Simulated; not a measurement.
# B7H6 at 3 levels of theory: results, times and hardware

B7H6 has 13 atoms, and is taken here with a charge of +1 and with spin multiplicity 1. A run at the PBE0-D4/def2-TZVP level (253 basis functions) finished in 3.2 s, on 4 threads of an Arm Neoverse V2. Every run below took under ten seconds.

Neighbour distances: B–B 1.59 to 1.84 Å, B–H 1.19 to 1.20 Å. Single points, computed with an electronic-structure code. Settings: def2-TZVP (253 functions); no search from other starts. Each one ran with 4 threads of an Arm Neoverse V2.

| Method | Energy (hartree) | HOMO–LUMO gap (eV) | Wall time | Notes |
| --- | --- | --- | --- | --- |
| PBE-D4 | −176.93440 | 1.59 | 2.4 s | started from an earlier run |
| PBE0-D4 | −176.97064 | 3.43 | 3.2 s |  |
| ωB97M-V | −177.09931 | 7.62 | 9.5 s | started from an earlier run |

No ratio to PBE-D4 is drawn for PBE0-D4 or ωB97M-V, because of different settings or a start from an earlier run.

The PBE0-D4 run was launched with `dft run in.yaml --threads 4 --pin off --events-out ev --progress --plain --max-ram 4787MiB`.

Each time is the wall time of a single run on a shared host, where other jobs can slow it. The times of the program are those of a development build of December 2026. The results hold for the settings shown, and need not be converged.
